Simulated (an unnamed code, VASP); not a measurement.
# How long does r²SCAN take for Ga3Sb?

The system is a crystal of composition Ga3Sb. A relaxation of cell and atoms at the r²SCAN level (4 atoms, 10×10×10 k mesh) finished in 42 s in the unnamed code, on 1 thread of an Intel Xeon 6975P-C (Granite Rapids).

Starting cell: 4 atoms, space group Pm-3m, edges of 4.445 Å, angles of 90°, 21.96 Å³ per atom. Relaxation of cell and atoms, computed with the unnamed code. Further output: fields on a grid. Settings: plane waves to 500 eV with PAW; a 10×10×10 k mesh; no spin polarisation. r²SCAN took 42 s on 1 thread of an Intel Xeon 6975P-C (Granite Rapids). Result: relaxed volume 21.31 Å³/atom, no gap.

Starting cell: 4 atoms, space group Pm-3m, edges of 4.337 Å, angles of 90°, 20.39 Å³ per atom. Relaxation of cell and atoms, run with VASP 6.6.1. Settings: plane waves to 520 eV with PAW (Ga_d, Sb); a 5×5×5 k mesh; no spin polarisation; PBE, with 1 MPI rank on an Intel Xeon 6975P-C (Granite Rapids). Result: relaxed volume 22.87 Å³/atom, no gap.

A busy host probably lengthened the run of PBE.

The r²SCAN run was launched with `dft run input.yaml --threads 1 --pin off --max-ram 3072MiB --backend cpu --events-out ev --progress --plain --runs-dir out`.

Each time is the wall time of a single run on a shared host, where other jobs can slow it. The times of the unnamed code are those of a development build of December 2026. Results belong to these settings; their convergence is not shown here.
